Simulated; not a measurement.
# Timings for WH5Cl: PBE, B3LYP and more

WH5Cl has 7 atoms, and is taken here as neutral and with spin multiplicity 1. A geometry optimisation at the B3LYP/def2-SVP level (75 basis functions) finished in 32 s, on 1 thread of an Arm Neoverse V1. Every run below took under a minute.

Neighbour distances at the start: W–Cl 2.39 Å, W–H 1.72 Å. Geometry optimisations, run with an electronic-structure code. Settings: core potential.

| Method | Basis | Energy (hartree) | Dipole (D) | Wall time | Hardware |
| --- | --- | --- | --- | --- | --- |
| PBE-D4 | def2-SVP (75 functions) | −529.91830 | 0.20 | 39 s | 1 thread, Arm Neoverse V1 |
| HF | def2-SVPD (102 functions) | −528.54504 | 0.70 | 33 s | 1 thread, Intel Xeon Platinum 8259CL (Cascade Lake) |
| B3LYP | def2-SVP (75 functions) | −530.11523 | 0.14 | 32 s | 1 thread, Arm Neoverse V1 |
| BHLYP-D4 | def2-SVP (75 functions) | −529.92089 | 0.32 | 32 s | 1 thread, Arm Neoverse V1 |
| PBE0-D4 | def2-SVP (75 functions) | −529.90309 | 0.43 | 30 s | 1 thread, Arm Neoverse V2 |

No ratio to PBE-D4/def2-SVP is drawn for B3LYP/def2-SVP, BHLYP-D4/def2-SVP or PBE0-D4/def2-SVP, because of different hardware or possibly different numbers of steps.

Neighbour distances at the start: W–Cl 2.35 Å, W–H 1.67 to 1.70 Å. Geometry optimisation, run with an electronic-structure code. Settings: def2-SVP (75 functions); core potential. r²SCAN-D4 took 11 s on 1 thread of an Intel Xeon 6975P-C (Granite Rapids). Result: energy −530.10574 hartree, dipole 0.99 D.

The B3LYP/def2-SVP run was launched with `dft run input.yaml --threads 1 --pin off --max-ram 2048MiB --backend cpu --events-out ev --progress --plain --runs-dir out`.

Each time is the wall time of a single run on a shared host, where other jobs can slow it. The times of the program are those of a development build of December 2026. Unless noted, its times include a search for a lower state from other starts. The results hold for the settings shown, and need not be converged.
